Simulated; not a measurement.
# Timings for NaTl2In: PBE and r²SCAN

The system is a crystal of composition NaTl2In. A relaxation of cell and atoms at the r²SCAN level (4 atoms, 10×10×10 k mesh) finished in 54 s, on 1 thread of an Arm Neoverse V1. Every run below took under a minute.

Starting cell: 4 atoms, space group Fm-3m, edges of 5.335 Å, angles of 60°, 26.85 Å³ per atom. Relaxations of cell and atoms, computed with an electronic-structure code. Settings: a 10×10×10 k mesh; no spin polarisation. Hardware for each run: 1 thread of an Arm Neoverse V1.
- PBE (plane waves to 420 eV with PAW): 37 s; relaxed volume 28.41 Å³/atom, no gap
- r²SCAN (plane waves to 500 eV with PAW): 54 s; relaxed volume 26.97 Å³/atom, no gap

No cost ratio is given, since the runs differ in settings.

The r²SCAN run was launched with `dft run input.yaml --threads 1 --pin off --max-ram 2560MiB --backend cpu --events-out ev --progress --plain --runs-dir out`.

Each time is the wall time of a single run on a shared host, where other jobs can slow it. The times of the program are those of a development build of December 2026. Results belong to these settings; their convergence is not shown here.
